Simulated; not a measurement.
# The cost of calculations on C10H14Br2CrO4

C10H14Br2CrO4 has 31 atoms, and is taken here with a charge of −2 and with spin multiplicity 5, which need not be its ground state. A run at the RPA@PBE/def2-SVP level (361 basis functions) needed 15 s, on one NVIDIA H100 GPU and 2 threads of an AMD EPYC 7R13 (Zen 3), building on an earlier run. Every run below took under a minute.

Neighbour distances include: Cr–Br 2.57 to 2.59 Å, Cr–O 2.04 to 2.10 Å, C–O 1.28 to 1.29 Å, C–C 1.41 to 1.53 Å. Single points, run with an electronic-structure code. Settings: unrestricted; no search from other starts; started from an earlier run. Each one ran with one NVIDIA H100 GPU and 2 threads of an AMD EPYC 7R13 (Zen 3).
- PBE-D4 (def2-SVP, 361 functions): 11 s; energy −6880.34763 hartree
- r²SCAN-D4 (def2-TZVP, 659 functions; density fitting): 10 s; energy −6883.29122 hartree
- PBE0-D4 (def2-SVP, 361 functions): 15 s; energy −6880.56781 hartree
- B2PLYP (def2-TZVP, 659 functions; 37 frozen orbitals; density fitting): 23 s; energy −6882.14345 hartree
- MP2 (def2-SVP, 361 functions; 37 frozen orbitals): 19 s; energy −6876.14347 hartree, correlation energy −2.81117 hartree
- RPA@PBE (def2-SVP, 361 functions; 37 frozen orbitals): 15 s; energy −6877.49367 hartree, correlation energy −4.45754 hartree

No ratio to PBE-D4/def2-SVP is drawn for the higher levels, because of different settings or a start from an earlier run. The highest filled level lies above zero in at least one run, where the extra charge is then held only by the finite basis.

The RPA@PBE/def2-SVP run was launched with `dft run in.yaml --threads 2 --pin off --events-out ev --progress --plain --max-ram 22528MiB --backend cuda --devices 0, --max-vram 18GiB`.

Times are wall-clock times, each measured once on a shared host, where other jobs can slow it. Other jobs may have used the GPU too. The times of the program are those of a development build of December 2026. Results belong to these settings; their convergence is not shown here.
